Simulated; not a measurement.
How long does CCSD(T) take for C3H3FOSe?

C3H3FOSe (SMILES CC1(F)OC1=[Se]) has 9 atoms, and is taken here as neutral and with spin multiplicity 1. A run at the CCSD(T)/def2-TZVPP level (245 basis functions) took 6.4 min, on 4 threads of an Arm Neoverse V1. Every run below took under ten minutes.

Neighbour distances include: C–Se 1.74 Å, C–F 1.34 Å, C–O 1.33 to 1.46 Å, C–C 1.44 to 1.48 Å. Single points, computed with an electronic-structure code. Hardware for each run: 4 threads of an Arm Neoverse V1.

Method     Basis                       Energy (hartree)  Correlation energy (hartree)  HOMO–LUMO gap (eV)  Dipole (D)  Wall time  Notes
PBE-D4     def2-TZVPP (245 functions)  −2692.14392       –                             2.55                2.79        3.4 s      also forces
r²SCAN-D4  def2-TZVPP (245 functions)  −2692.65684       –                             2.87                2.94        7.0 s      also forces
PBE0-D4    def2-TZVPP (245 functions)  −2692.21698       –                             4.55                –           4.2 s
ωB97M-V    def2-TZVPP (245 functions)  −2692.58221       –                             8.82                2.93        16 s       also forces
ωB97X-V    def2-TZVPP (245 functions)  −2692.49060       –                             8.97                –           11 s
B2PLYP     def2-TZVPP (245 functions)  −2692.22564       –                             –                   –           8.5 s      14 frozen orbitals
MP2        def2-QZVPP (464 functions)  −2691.20926       −1.60858                      –                   –           37 s       14 frozen orbitals
CCSD(T)    def2-TZVPP (245 functions)  −2690.83878       −1.29799                      –                   –           6.4 min    14 frozen orbitals

At the same numerical settings on the same kind of machine, r²SCAN-D4/def2-TZVPP took about 2.1 times as long as PBE-D4/def2-TZVPP, and ωB97M-V/def2-TZVPP about 4.6 times. No ratio to PBE-D4/def2-TZVPP is drawn for the other higher levels, since the runs differ in settings.

The CCSD(T)/def2-TZVPP run was launched with:
    dft run in.yaml --threads 4 --pin off --events-out ev --progress --plain --max-ram 10444MiB

Times are wall-clock times, each measured once on a host shared with other jobs, which makes it rough. The times of the program are those of a development build of December 2026. Unless noted, its times include a search for a lower state from other starts. Results belong to these settings; their convergence is not shown here.
